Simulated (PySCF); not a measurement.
# How long does PBE0 take for C5H9NOS?

C5H9NOS (SMILES CNC(=O)C=CSC) has 17 atoms, and is taken here as neutral and with spin multiplicity 1. A TDDFT calculation at the PBE0/def2-SVPD level (242 basis functions) took 49 s in PySCF, on 1 thread of an Arm Neoverse V2. Every run below took under a minute.

Neighbour distances include: C–S 1.72 to 1.84 Å, C–O 1.23 Å, C–N 1.35 to 1.44 Å, C–C 1.34 to 1.46 Å. TDDFT calculations with polarisability, run with PySCF 2.14.0 (with in-house routines). Settings: density fitting. Each run used 1 thread of an Arm Neoverse V2.
- revPBE (pcseg-1, 161 functions; 1 singlet and 5 triplets; Tamm–Dancoff): 27 s; lowest singlet excitation 4.07 eV, HOMO–LUMO gap 3.47 eV
- B97-2 (def2-SVPD, 242 functions; 1 singlet and 2 triplets): 39 s; lowest singlet excitation 4.54 eV, HOMO–LUMO gap 4.99 eV
- PBE0 (def2-SVPD, 242 functions; 6 singlets and 2 triplets): 49 s; lowest singlet excitation 4.59 eV, HOMO–LUMO gap 5.25 eV

No ratio to revPBE/pcseg-1 is drawn for B97-2/def2-SVPD or PBE0/def2-SVPD, since the runs differ in settings.

Times are wall-clock times, each measured once on a shared host, where other jobs can slow it. The results hold for the settings shown, and need not be converged.
